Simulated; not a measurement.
What PBE and CCSD(T) cost for CuSi2PNH9

CuSi2PNH9 has 14 atoms, and is taken here with a charge of +1 and with spin multiplicity 2. A run at the CCSD(T)/def2-SVP level (144 basis functions) finished in 58 s, on 4 threads of an AMD EPYC 7B13 (Zen 3), building on an earlier run. Every run below took under a minute.

Neighbour distances include: Cu–P 2.18 Å, Cu–N 1.86 Å, Si–N 1.72 Å, P–H 1.42 Å. Single points, run with an electronic-structure code. Settings: unrestricted; no search from other starts. Each run used 4 threads of an AMD EPYC 7B13 (Zen 3).

Method     Basis                      Energy (hartree)  Correlation energy (hartree)  Wall time  Notes
PBE-D4     def2-TZVP (241 functions)  −2620.08844       –                             4.7 s      started from an earlier run
r²SCAN-D4  def2-TZVP (241 functions)  −2620.74180       –                             10 s       started from an earlier run
PBE0-D4    def2-TZVP (241 functions)  −2620.17225       –                             11 s
CCSD(T)    def2-SVP (144 functions)   −2617.33287       −0.86588                      58 s       25 frozen orbitals; started from an earlier run

No ratio to PBE-D4/def2-TZVP is drawn for r²SCAN-D4/def2-TZVP, PBE0-D4/def2-TZVP or CCSD(T)/def2-SVP, because of different settings or a start from an earlier run.

The CCSD(T)/def2-SVP run was launched with:
    dft run in.yaml --threads 4 --pin off --events-out ev --progress --plain --max-ram 4787MiB

Each time is the wall time of a single run on a shared host, where other jobs can slow it. The times of the program are those of a development build of December 2026. Results belong to these settings; their convergence is not shown here.
